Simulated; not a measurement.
# What PBE and PBE0 cost for NbSe2

NbSe2 has 3 atoms, and is taken here with a charge of −1 and with spin multiplicity 3, which need not be its ground state. A run at the PBE0-D4/def2-TZVPD level (154 basis functions) needed 25 s, on 2 threads of an Arm Neoverse V2. Every run below took under a minute.

Neighbour distances: Nb–Se 2.46 Å, Se–Se 2.34 Å. Single points, run with an electronic-structure code. Settings: def2-TZVPD (154 functions); unrestricted; no search from other starts; core potential. Each run used 2 threads of an Arm Neoverse V2.

| Method | Energy (hartree) | Wall time | Notes |
| --- | --- | --- | --- |
| PBE-D4 | −4859.42858 | 7.5 s | started from an earlier run |
| r²SCAN-D4 | −4860.12981 | 40 s | started from an earlier run |
| PBE0-D4 | −4859.54495 | 25 s |  |

No ratio to PBE-D4 is drawn for r²SCAN-D4 or PBE0-D4, because of different settings or a start from an earlier run. The highest filled level lies above zero in at least one run, where the extra charge is then held only by the finite basis. ⟨S²⟩ of the unrestricted determinant reaches 2.89, against 2.00 for a pure spin state.

The PBE0-D4 run was launched with `dft run in.yaml --threads 2 --pin off --events-out ev --progress --plain --max-ram 4352MiB`.

Each time is the wall time of a single run on a shared host, where other jobs can slow it. The program was a development build of December 2026, and later builds may differ in speed. Results belong to these settings; their convergence is not shown here.
